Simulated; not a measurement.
# C2H9FO3Si2 at 2 levels of theory: results, times and hardware

C2H9FO3Si2 has 17 atoms, and is taken here as neutral and with spin multiplicity 1. A geometry optimisation at the PBE0-D4/STO-3G level (57 basis functions) took 99 s, on 1 thread of an AMD EPYC 7R43 (Zen 3). Every run below took under five minutes.

Neighbour distances at the start include: Si–F 1.59 Å, Si–O 1.68 Å, C–O 1.42 Å, Si–H 1.46 Å. Geometry optimisations, run with an electronic-structure code. Settings: STO-3G (57 functions).

| Method | Energy (hartree) | Dipole (D) | Wall time | Hardware |
| --- | --- | --- | --- | --- |
| PBE-D4 | −973.22932 | 1.43 | 2.2 min | 1 thread, Arm Neoverse V1 |
| PBE0-D4 | −973.38552 | 1.78 | 99 s | 1 thread, AMD EPYC 7R43 (Zen 3) |

No cost ratio is given, since the runs differ in hardware.

The PBE0-D4 run was launched with `dft run input.yaml --threads 1 --pin off --max-ram 2048MiB --backend cpu --events-out ev --progress --plain --runs-dir out`.

Each time is the wall time of a single run on a host shared with other jobs, which makes it rough. The times of the program are those of a development build of December 2026. Unless noted, its times include a search for a lower state from other starts. The results hold for the settings shown, and need not be converged.
